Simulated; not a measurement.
# Timings for GeSbNHCl: HF and r²SCAN

GeSbNHCl (SMILES [Cl][GeH]=[N+]=[Sb-]) has 5 atoms, and is taken here as neutral and with spin multiplicity 1. A run at the r²SCAN-D4/def2-SVP level (95 basis functions) took 3.9 s, on 1 thread of an AMD EPYC 7R43 (Zen 3). Every run below took under ten seconds.

Neighbour distances: Sb–N 1.78 Å, Ge–Cl 2.18 Å, Ge–N 1.89 Å, Ge–H 1.62 Å. Single points, computed with an electronic-structure code. Hardware for each run: 1 thread of an AMD EPYC 7R43 (Zen 3).

| Method | Basis | Energy (hartree) | HOMO–LUMO gap (eV) | Wall time | Notes |
| --- | --- | --- | --- | --- | --- |
| r²SCAN-D4 | def2-SVP (95 functions) | −2832.35703 | 1.06 | 3.9 s | no search from other starts; core potential |
| HF | STO-3G (60 functions) | −8811.97996 | – | 2.8 s |  |

No cost ratio is given, since the runs differ in settings.

The r²SCAN-D4/def2-SVP run was launched with `dft run input.yaml --threads 1 --pin off --max-ram 2610MiB --events-out events.jsonl --progress --plain --runs-dir runs`.

Each time is the wall time of a single run on a shared host, where other jobs can slow it. The times of the program are those of a development build of December 2026. Unless noted, its times include a search for a lower state from other starts. The results hold for the settings shown, and need not be converged.
